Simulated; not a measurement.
# C5H12AlClN2 at 11 levels of theory: results, times and hardware

C5H12AlClN2 has 21 atoms, and is taken here as neutral and with spin multiplicity 1. A run at the CCSD(T)/def2-TZVPP level (469 basis functions) needed 54 s, on one NVIDIA H100 GPU and 4 threads of an AMD EPYC 7R13 (Zen 3). Every run below took under a minute.

Neighbour distances include: Al–Cl 2.13 Å, Al–N 1.92 Å, Al–C 1.95 to 2.33 Å, C–N 1.33 to 1.43 Å. Single points, run with an electronic-structure code. Each one ran with one NVIDIA H100 GPU and 4 threads of an AMD EPYC 7R13 (Zen 3).

| Method | Basis | Energy (hartree) | Correlation energy (hartree) | HOMO–LUMO gap (eV) | Dipole (D) | Wall time | Notes |
| --- | --- | --- | --- | --- | --- | --- | --- |
| LDA | def2-TZVPP (469 functions) | −1004.89675 | – | 4.07 | – | 4.8 s |  |
| BLYP-D4 | def2-TZVPP (469 functions) | −1010.07190 | – | 4.14 | – | 5.5 s |  |
| B97M-V | def2-TZVPP (469 functions) | −1009.99628 | – | 4.71 | – | 4.5 s |  |
| r²SCAN-D4 | def2-TZVPP (469 functions) | −1009.95036 | – | 4.57 | 5.49 | 8.0 s | also forces |
| HSE06-D4 | def2-TZVPP (469 functions) | −1009.53083 | – | 5.53 | – | 6.0 s |  |
| LC-ωPBE | def2-TZVPP (469 functions) | −1009.77930 | – | 11.20 | – | 6.5 s |  |
| PBE0-D4 | def2-TZVPP (469 functions) | −1009.56345 | – | 6.31 | – | 5.0 s |  |
| B2PLYP | def2-TZVPP (469 functions) | −1009.66170 | – | – | – | 6.0 s | 17 frozen orbitals |
| MP2 | def2-QZVPP (899 functions) | −1008.60656 | −1.63948 | – | – | 9.5 s | 17 frozen orbitals |
| RPA@PBE | def2-TZVPP (469 functions) | −1009.35256 | −2.51628 | – | – | 4.8 s | 17 frozen orbitals |
| CCSD(T) | def2-TZVPP (469 functions) | −1008.60857 | −1.67570 | – | – | 54 s | 17 frozen orbitals |

No ratio to LDA/def2-TZVPP is drawn for the higher levels, because of different settings or a GPU on a shared host. A busy host probably lengthened the runs of LDA/def2-TZVPP and LC-ωPBE/def2-TZVPP.

The CCSD(T)/def2-TZVPP run was launched with `dft run in.yaml --threads 4 --pin off --events-out ev --progress --plain --max-ram 46080MiB --backend cuda --devices 0, --max-vram 37GiB`.

Times are wall-clock times, each measured once on a host shared with other jobs, which makes it rough. Other jobs may have used the GPU too. The times of the program are those of a development build of December 2026. Unless noted, its times include a search for a lower state from other starts. Results belong to these settings; their convergence is not shown here.
